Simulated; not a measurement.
# Sr2CaTi3O9: results and run times by method

The system is a crystal of composition Sr2CaTi3O9. A run at the r²SCAN level (15 atoms, 5×5×2 k mesh) needed 40 s, on 1 thread of an Arm Neoverse V1. Every run below took under a minute.

Cell: 15 atoms, space group P4/mmm, edges of 3.928, 3.928 and 11.785 Å, angles of 90°, 12.12 Å³ per atom. Single points with forces, stress, populations and field gradients, computed with an electronic-structure code. Settings: a 5×5×2 k mesh; no spin polarisation. Each one ran with 1 thread of an Arm Neoverse V1.
- PBE (plane waves to 420 eV with PAW): 19 s; gap 1.91 eV, pressure −1.2 GPa, largest force 0.154 eV/Å
- r²SCAN (plane waves to 500 eV with PAW): 40 s; gap 2.28 eV, pressure −5.4 GPa, largest force 0.161 eV/Å

No ratio is drawn from the two times, since the runs differ in settings.

The r²SCAN run was launched with `dft run input.yaml --threads 1 --pin off --max-ram 2560MiB --backend cpu --events-out ev --progress --plain --runs-dir out`.

Times are wall-clock times, each measured once on a shared host, where other jobs can slow it. The program was a development build of December 2026, and later builds may differ in speed. Gaps are read on the k mesh, which can miss the band edges. The results hold for the settings shown, and need not be converged.
